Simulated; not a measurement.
The cost of calculations on C8H16Cl4O2Zr

C8H16Cl4O2Zr has 31 atoms, and is taken here as neutral and with spin multiplicity 1. A run at the CCSD(T)/def2-SVP level (323 basis functions) took 69 s, on one NVIDIA H100 GPU and 2 threads of an AMD EPYC 7R13 (Zen 3), building on an earlier run. Every run below took under five minutes.

Neighbour distances include: Zr–Cl 2.38 to 2.44 Å, Zr–O 2.32 Å, C–O 1.46 to 1.47 Å, C–C 1.52 to 1.53 Å. Single points, run with an electronic-structure code. Settings: no search from other starts; core potential; started from an earlier run. Each run used one NVIDIA H100 GPU and 2 threads of an AMD EPYC 7R13 (Zen 3).

Method     Basis                      Energy (hartree)  Correlation energy (hartree)  HOMO–LUMO gap (eV)  Wall time  Notes
PBE-D4     def2-SVP (323 functions)   −2350.92698       –                             4.21                6.5 s
r²SCAN-D4  def2-TZVP (594 functions)  −2353.02391       –                             4.63                7.5 s      density fitting
B3LYP-D4   def2-TZVP (594 functions)  −2353.50738       –                             5.83                7.5 s      density fitting
PBE0-D4    def2-SVP (323 functions)   −2351.11188       –                             6.33                6.5 s
MP2        def2-TZVP (594 functions)  −2349.96169       −2.87556                      –                   12 s       30 frozen orbitals
CCSD(T)    def2-SVP (323 functions)   −2348.45757       −2.49899                      –                   69 s       30 frozen orbitals

No ratio to PBE-D4/def2-SVP is drawn for the higher levels, because of different settings or a start from an earlier run. A busy host probably lengthened the run of MP2/def2-TZVP.

The CCSD(T)/def2-SVP run was launched with:
    dft run in.yaml --threads 2 --pin off --events-out ev --progress --plain --max-ram 22528MiB --backend cuda --devices 0, --max-vram 18GiB

Times are wall-clock times, each measured once on a host shared with other jobs, which makes it rough. Other jobs may have used the GPU too. The times of the program are those of a development build of December 2026. Results belong to these settings; their convergence is not shown here.
